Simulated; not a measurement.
# C2H8O2Si2: results and run times by method

C2H8O2Si2 (SMILES O[SiH2]C=C[SiH2]O) has 14 atoms, and is taken here as neutral and with spin multiplicity 1. A run at the CCSD(T)/def2-TZVPP level (320 basis functions) finished in 21 s, on one NVIDIA H100 GPU and 2 threads of an AMD EPYC 7R13 (Zen 3).

Neighbour distances include: Si–O 1.64 to 1.67 Å, Si–C 1.86 to 1.87 Å, C–C 1.34 Å, Si–H 1.48 to 1.49 Å. Single points, computed with an electronic-structure code. Each run used one NVIDIA H100 GPU and 2 threads of an AMD EPYC 7R13 (Zen 3).

| Method | Basis | Energy (hartree) | Correlation energy (hartree) | HOMO–LUMO gap (eV) | Dipole (D) | Wall time | Notes |
| --- | --- | --- | --- | --- | --- | --- | --- |
| PBE-D4 | def2-TZVPP (320 functions) | −810.08556 | – | 4.46 | 2.78 | 17 s | also forces |
| r²SCAN-D4 | def2-TZVPP (320 functions) | −810.47906 | – | 4.93 | 2.85 | 30 s | also forces |
| PBE0-D4 | def2-TZVPP (320 functions) | −810.15419 | – | 6.67 | – | 51 s |  |
| ωB97M-V | def2-TZVPP (320 functions) | −810.52230 | – | 10.85 | 2.91 | 24 s | also forces |
| ωB97X-V | def2-TZVPP (320 functions) | −810.48597 | – | 11.15 | – | 30 s |  |
| B2PLYP | def2-TZVPP (320 functions) | −810.24215 | – | – | – | 55 s | 14 frozen orbitals |
| MP2 | def2-QZVPP (608 functions) | −809.34711 | −1.12869 | – | – | 21 s | 14 frozen orbitals |
| CCSD(T) | def2-TZVPP (320 functions) | −809.33209 | −1.14282 | – | – | 21 s | 14 frozen orbitals |

No ratio to PBE-D4/def2-TZVPP is drawn for the higher levels, because of different settings or a GPU on a shared host. A busy host probably lengthened these runs.

The CCSD(T)/def2-TZVPP run was launched with `dft run in.yaml --threads 2 --pin off --events-out ev --progress --plain --max-ram 32768MiB --backend cuda --devices 0, --max-vram 18GiB`.

Times are wall-clock times, each measured once on a shared host, where other jobs can slow it. Other jobs may have used the GPU too. The program was a development build of December 2026, and later builds may differ in speed. Unless noted, its times include a search for a lower state from other starts. Results belong to these settings; their convergence is not shown here.
